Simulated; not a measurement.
# The cost of calculations on InSiNH5F3

InSiNH5F3 (SMILES [NH3+][InH-]([F])[SiH](F)F) has 11 atoms, and is taken here as neutral and with spin multiplicity 1. A run at the r²SCAN-D4/def2-SVP level (125 basis functions) finished in 1.5 s, on 2 threads of an Intel Xeon 6975P-C (Granite Rapids).

Neighbour distances include: In–Si 2.55 Å, In–F 2.00 Å, In–N 2.41 Å, Si–F 1.61 to 1.62 Å. Single points, computed with an electronic-structure code. Each run used 2 threads of an Intel Xeon 6975P-C (Granite Rapids).

| Method | Basis | Energy (hartree) | HOMO–LUMO gap (eV) | Wall time | Notes |
| --- | --- | --- | --- | --- | --- |
| r²SCAN-D4 | def2-SVP (125 functions) | −836.59576 | 5.17 | 1.5 s | no search from other starts; core potential |
| HF | STO-3G (61 functions) | −6319.31422 | – | 0.50 s |  |

No cost ratio is given, since the runs differ in settings.

The r²SCAN-D4/def2-SVP run was launched with `dft run input.yaml --threads 2 --pin off --max-ram 5220MiB --events-out events.jsonl --progress --plain --runs-dir runs`.

Times are wall-clock times, each measured once on a host shared with other jobs, which makes it rough. The program was a development build of December 2026, and later builds may differ in speed. Unless noted, its times include a search for a lower state from other starts. Results belong to these settings; their convergence is not shown here.
